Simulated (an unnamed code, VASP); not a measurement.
SrB2: results and run times by method

The system is a crystal of composition SrB2. A relaxation of cell and atoms at the r²SCAN level (3 atoms, 14×14×14 k mesh) finished in 2.5 min in the unnamed code, on 1 thread of an Arm Neoverse V1.

Starting cell: 3 atoms, space group I4/mmm, edges of 4.747 Å, angles of 128.4°, 128.4° and 76°, 21.32 Å³ per atom. Relaxation of cell and atoms, run with the unnamed code. Further output: fields on a grid. Settings: plane waves to 500 eV with PAW; a 14×14×14 k mesh; no spin polarisation. r²SCAN took 2.5 min on 1 thread of an Arm Neoverse V1. Result: relaxed volume 21.32 Å³/atom, no gap.

Starting cell: 3 atoms, space group I4/mmm, edges of 4.558 Å, angles of 125.5°, 125.5° and 80.7°, 20.16 Å³ per atom. Relaxation of cell and atoms, run with VASP 6.6.1. Settings: plane waves to 500 eV with PAW (B, Sr_sv); a 6×6×6 k mesh; no spin polarisation; PBEsol. Result: relaxed volume 19.95 Å³/atom, no gap.

A busy host probably lengthened the run of PBEsol.

The r²SCAN run was launched with:
    dft run input.yaml --threads 1 --pin off --max-ram 2560MiB --backend cpu --events-out ev --progress --plain --runs-dir out

Times are wall-clock times, each measured once on a shared host, where other jobs can slow it. The unnamed code was a development build of December 2026, and later builds may differ in speed. Results belong to these settings; their convergence is not shown here.
